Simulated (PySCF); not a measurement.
# The cost of calculations on C8H14O

C8H14O (SMILES CCC1CCCC2OC12) has 23 atoms, and is taken here as neutral and with spin multiplicity 1. A run at the B3LYP/def2-SVP level (196 basis functions) needed 15 s in PySCF, on 1 thread of an AMD EPYC 7B13 (Zen 3). Every run below took under a minute.

Neighbour distances: C–O 1.40 Å, C–C 1.47 to 1.53 Å, C–H 1.09 to 1.10 Å. Single points, computed with PySCF 2.14.0 (with in-house routines). Settings: density fitting. Each one ran with 1 thread of an AMD EPYC 7B13 (Zen 3).
- PBE (pcseg-1, 196 functions; continuum solvent, water): 16 s; energy −387.89415 hartree, HOMO–LUMO gap 6.90 eV, dipole 2.38 D
- B3LYP (def2-SVP, 196 functions; continuum solvent, dimethylsulfoxide): 15 s; energy −388.19652 hartree, HOMO–LUMO gap 8.95 eV, dipole 2.34 D

No ratio is drawn from the two times, since the runs differ in settings.

Times are wall-clock times, each measured once on a shared host, where other jobs can slow it. Results belong to these settings; their convergence is not shown here.
